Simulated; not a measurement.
# BSi2H6: results and run times by method

BSi2H6 has 9 atoms, and is taken here with a charge of −1 and with spin multiplicity 1. A run at the CCSD(T)/def2-TZVPPD level (235 basis functions) finished in 26 s, on 2 threads of an AMD EPYC 9R45 (Zen 5). Every run below took under a minute.

Neighbour distances: Si–Si 2.24 Å, B–Si 2.12 to 2.20 Å, Si–H 1.50 to 1.54 Å, B–H 1.21 to 1.30 Å. Single points, computed with an electronic-structure code. Settings: def2-TZVPPD (235 functions). Each one ran with 2 threads of an AMD EPYC 9R45 (Zen 5).

| Method | Energy (hartree) | Correlation energy (hartree) | HOMO–LUMO gap (eV) | Wall time | Notes |
| --- | --- | --- | --- | --- | --- |
| PBE-D4 | −607.11918 | – | – | 1.3 s |  |
| r²SCAN-D4 | −607.38736 | – | – | 2.1 s |  |
| B3LYP-D4 | −607.52174 | – | – | 1.8 s |  |
| PBE0-D4 | −607.18179 | – | 4.70 | 1.6 s |  |
| ωB97M-V | −607.37846 | – | – | 5.5 s |  |
| CCSD(T) | −606.48365 | −0.48029 | – | 26 s | 11 frozen orbitals |

On like hardware and at like settings, r²SCAN-D4 took about 1.7 times as long as PBE-D4, ωB97M-V about 4.2 times and CCSD(T) about 20 times.

The CCSD(T) run was launched with `dft run in.yaml --threads 2 --pin off --events-out ev --progress --plain --max-ram 4352MiB`.

Times are wall-clock times, each measured once on a host shared with other jobs, which makes it rough. The program was a development build of December 2026, and later builds may differ in speed. Unless noted, its times include a search for a lower state from other starts. The results hold for the settings shown, and need not be converged.
